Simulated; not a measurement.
# CH3BF2O: results and run times by method

CH3BF2O (SMILES FBOCF) has 8 atoms, and is taken here as neutral and with spin multiplicity 1. A run at the CCSD(T)/def2-TZVPP level (197 basis functions) finished in 3.1 min, on 2 threads of an Arm Neoverse N1. Every run below took under five minutes.

Neighbour distances include: C–F 1.36 Å, B–F 1.32 Å, C–O 1.39 Å, B–O 1.35 Å. Single points, run with an electronic-structure code. Each run used 2 threads of an Arm Neoverse N1.

| Method | Basis | Energy (hartree) | Correlation energy (hartree) | HOMO–LUMO gap (eV) | Dipole (D) | Wall time | Notes |
| --- | --- | --- | --- | --- | --- | --- | --- |
| LDA | def2-TZVPP (197 functions) | −337.46348 | – | 6.71 | – | 1.9 s |  |
| revPBE-D4 | def2-TZVPP (197 functions) | −339.81099 | – | 6.98 | – | 3.4 s |  |
| B97M-V | def2-TZVPP (197 functions) | −339.82908 | – | 7.76 | – | 17 s |  |
| r²SCAN-D4 | def2-TZVPP (197 functions) | −339.75606 | – | 7.70 | 2.12 | 8.5 s | also forces |
| HSE06-D4 | def2-TZVPP (197 functions) | −339.54843 | – | 8.83 | – | 5.5 s |  |
| PBE0-D4 | def2-TZVPP (197 functions) | −339.56384 | – | 9.63 | – | 4.8 s |  |
| r²SCAN0-D4 | def2-TZVPP (197 functions) | −339.71376 | – | 10.15 | – | 8.0 s |  |
| B2PLYP | def2-TZVPP (197 functions) | −339.70432 | – | – | – | 8.0 s | 5 frozen orbitals |
| MP2 | def2-QZVPP (375 functions) | −339.38712 | −1.07801 | – | – | 30 s | 5 frozen orbitals |
| RPA@PBE | def2-TZVPP (197 functions) | −339.76987 | −1.53633 | – | – | 8.5 s | 5 frozen orbitals |
| CCSD(T) | def2-TZVPP (197 functions) | −339.33804 | −1.04448 | – | – | 3.1 min | 5 frozen orbitals |

On like hardware and at like settings, B2PLYP/def2-TZVPP took about 4.2 times as long as LDA/def2-TZVPP, RPA@PBE/def2-TZVPP about 4.5 times and CCSD(T)/def2-TZVPP about 97 times. No ratio to LDA/def2-TZVPP is drawn for r²SCAN-D4/def2-TZVPP or MP2/def2-QZVPP, since the runs differ in settings.

The CCSD(T)/def2-TZVPP run was launched with `dft run in.yaml --threads 2 --pin off --events-out ev --progress --plain --max-ram 4352MiB`.

Each time is the wall time of a single run on a shared host, where other jobs can slow it. The times of the program are those of a development build of December 2026. Unless noted, its times include a search for a lower state from other starts. The results hold for the settings shown, and need not be converged.
